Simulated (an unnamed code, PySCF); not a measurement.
# How long does CCSD(T) take for C7H5Cl?

C7H5Cl (SMILES Clc1ccc2c(c1)C2) has 13 atoms, and is taken here as neutral and with spin multiplicity 1. A run at the CCSD(T)/def2-SVP level (141 basis functions) needed 19 s in the unnamed code, on 4 threads of an Arm Neoverse V2.

Neighbour distances: C–Cl 1.74 Å, C–C 1.35 to 1.49 Å, C–H 1.09 to 1.10 Å. Single points, computed with the unnamed code. Hardware for each run: 4 threads of an Arm Neoverse V2.

| Method | Basis | Energy (hartree) | Correlation energy (hartree) | Wall time | Notes |
| --- | --- | --- | --- | --- | --- |
| MP2 | def2-TZVPP (329 functions) | −728.77413 | −1.29134 | 7.2 s | 12 frozen orbitals |
| CCSD(T) | def2-SVP (141 functions) | −728.17158 | −1.13750 | 19 s | 12 frozen orbitals |

No cost ratio is given, since the runs differ in settings.

Another geometry was used too. Neighbour distances: C–Cl 1.73 Å, C–C 1.35 to 1.49 Å, C–H 1.08 Å. NMR calculation with field gradients, computed with PySCF 2.14.0 (with in-house routines). Settings: pcSseg-1 (168 functions); density fitting; PBE0. Result: mean C shielding 70.7 ppm, mean H shielding 25.84 ppm, HOMO–LUMO gap 6.17 eV.

Neighbour distances: C–Cl 1.73 Å, C–C 1.35 to 1.49 Å, C–H 1.08 Å. Single point, run with the unnamed code. Settings: def2-SVP (141 functions); no search from other starts. r²SCAN-D4 took 1.7 s on 4 threads of an Arm Neoverse V2. Result: energy −729.33151 hartree.

The CCSD(T)/def2-SVP run was launched with `dft run input.yaml --threads 4 --pin off --max-ram 7830MiB --events-out events.jsonl --progress --plain --runs-dir runs`.

Each time is the wall time of a single run on a host shared with other jobs, which makes it rough. The times of the unnamed code are those of a development build of December 2026. Unless noted, its times include a search for a lower state from other starts. Results belong to these settings; their convergence is not shown here.
